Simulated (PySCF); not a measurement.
# How long does PBE0 take for C2H5NOSi?

C2H5NOSi (SMILES [N+]#CCO[SiH3]) has 10 atoms, and is taken here with a charge of +1 and with spin multiplicity 2. A run at the PBE0-D3(BJ)/cc-pVTZ level (224 basis functions) took 34 s in PySCF, on 1 thread of an Intel Xeon Platinum 8259CL (Cascade Lake).

Neighbour distances include: Si–O 1.78 Å, C–O 1.35 Å, C–N 1.16 Å, C–C 1.44 Å. Single points, run with PySCF 2.14.0 (with in-house routines). Settings: unrestricted; density fitting. Hardware for each run: 1 thread of an Intel Xeon Platinum 8259CL (Cascade Lake).
- B3LYP-D3(BJ) (def2-TZVP, 191 functions): 27 s; energy −498.42401 hartree
- PBE0-D3(BJ) (cc-pVTZ, 224 functions): 34 s; energy −498.01735 hartree

No cost ratio is given, since the runs differ in settings.

Times are wall-clock times, each measured once on a host shared with other jobs, which makes it rough. Results belong to these settings; their convergence is not shown here.
